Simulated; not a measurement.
# The cost of calculations on Ta8HO19

The system is a supercell of composition Ta8HO19 with a charge of −1 per cell. A run at the HSE06 level (28 atoms, 1×1×1 shifted k mesh) finished in 54 s, on 8 threads of an Intel Xeon Platinum 8488C (Sapphire Rapids), building on an earlier run. Every run below took under a minute.

Cell: 28 atoms, edges of 12.505, 6.727 and 13.272 Å, angles of 68.6°, 30.1° and 81.3°, 17.42 Å³ per atom. Single points with forces, run with an electronic-structure code. Settings: a 1×1×1 shifted k mesh; spin-polarised; total moment held. Each run used 8 threads of an Intel Xeon Platinum 8488C (Sapphire Rapids).
- PBEsol (plane waves to 550 eV with PAW (an earlier set)): 5.6 s; gap 0.11 eV, largest force 0.020 eV/Å, net moment 2.00 μB
- r²SCAN (plane waves to 500 eV with PAW (an earlier set)): 12 s; gap 0.32 eV, largest force 0.288 eV/Å, net moment 2.00 μB
- HSE06 (plane waves to 420 eV with PAW (an earlier set); started from an earlier run; also populations, field gradients and analysis of states): 54 s; gap 0.84 eV, largest force 0.458 eV/Å, net moment 2.00 μB

No ratio to PBEsol is drawn for r²SCAN or HSE06, since the runs differ in settings. At one k point in this cell, the results of HSE06 may be off.

The HSE06 run was launched with `dft run input.yaml --threads 8 --pin off --max-ram 18841MiB --backend cpu --events-out ev --progress --plain --runs-dir out`.

Each time is the wall time of a single run on a host shared with other jobs, which makes it rough. The program was a development build of December 2026, and later builds may differ in speed. With spin, its times can include a search for a lower state. Gaps lie between the cell's highest filled and lowest empty level on the k mesh. The 1×1×1 mesh is coarse, and a denser one would cost more. The results hold for the settings shown, and need not be converged.
